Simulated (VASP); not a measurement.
# Si4C4 at 3 levels of theory: results, times and hardware

The system is an interface cell of composition Si4C4. A run at the HSE06 level (8 atoms, 3×4×2 k mesh) needed 12 min in VASP, with 1 MPI rank on an AMD EPYC (Zen 5).

Cell: 8 atoms, edges of 5.110, 3.114 and 5.306 Å, angles of 90°. Single points with forces and stress, run with VASP 6.6.1. Settings: no spin polarisation. Each run used 1 MPI rank on an AMD EPYC (Zen 5).

| Method | Basis | k mesh | Gap (eV) | Largest force (eV/Å) | Wall time | Notes |
| --- | --- | --- | --- | --- | --- | --- |
| PBEsol | PAW (C, Si), 520 eV | 4×6×4 | 2.02 | 0.003 | 39 s | also fields on a grid |
| r²SCAN | PAW (C, Si), 580 eV | 3×4×2 | 2.77 | 0.025 | 73 s | also fields on a grid |
| HSE06 | PAW (C, Si), 520 eV | 3×4×2 | 3.30 | 0.032 | 12 min |  |

No ratio to PBEsol is drawn for r²SCAN or HSE06, since the runs differ in settings. The times of r²SCAN and HSE06 include a first step with PBE, which took 18 s and 16 s.

Each step of the HSE06 run was launched with `mpirun -np 1 vasp_std > vasp.out`.

Times are wall-clock times, each measured once on a shared host, where other jobs can slow it. Gaps lie between the cell's highest filled and lowest empty level on the k mesh. Results belong to these settings; their convergence is not shown here.
